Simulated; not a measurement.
# The cost of calculations on SnSi2N4

The system is a crystal of composition SnSi2N4. A relaxation of cell and atoms at the r²SCAN+rVV10 level (7 atoms, 4×4×8 k mesh) finished in 22 s, on 4 threads of an Arm Neoverse V2. Every run below took under five minutes.

Starting cell: 7 atoms, space group P4/mmm, edges of 5.336, 5.336 and 2.797 Å, angles of 90°, 11.38 Å³ per atom. Relaxation of cell and atoms, computed with an electronic-structure code. Further output: fields on a grid. Settings: plane waves to 500 eV with PAW; a 4×4×8 k mesh; no spin polarisation. r²SCAN+rVV10 took 22 s on 4 threads of an Arm Neoverse V2. Result: relaxed volume 11.51 Å³/atom, no gap.

Starting cell: 7 atoms, space group P1, edges of 5.324, 5.281 and 2.803 Å, angles of 89.2°, 90° and 90.2°, 11.26 Å³ per atom. Relaxation of cell and atoms, run with an electronic-structure code. Settings: plane waves to 420 eV with PAW; a 4×4×6 k mesh; no spin polarisation. PBEsol took 1.7 min on 4 threads of an Arm Neoverse V2. Result: relaxed volume 12.54 Å³/atom, gap 2.10 eV.

The r²SCAN+rVV10 run was launched with `dft run input.yaml --threads 4 --pin off --max-ram 4608MiB --backend cpu --events-out ev --progress --plain --runs-dir out`.

Times are wall-clock times, each measured once on a host shared with other jobs, which makes it rough. The program was a development build of December 2026, and later builds may differ in speed. Gaps are read on the k mesh, which can miss the band edges. Results belong to these settings; their convergence is not shown here.
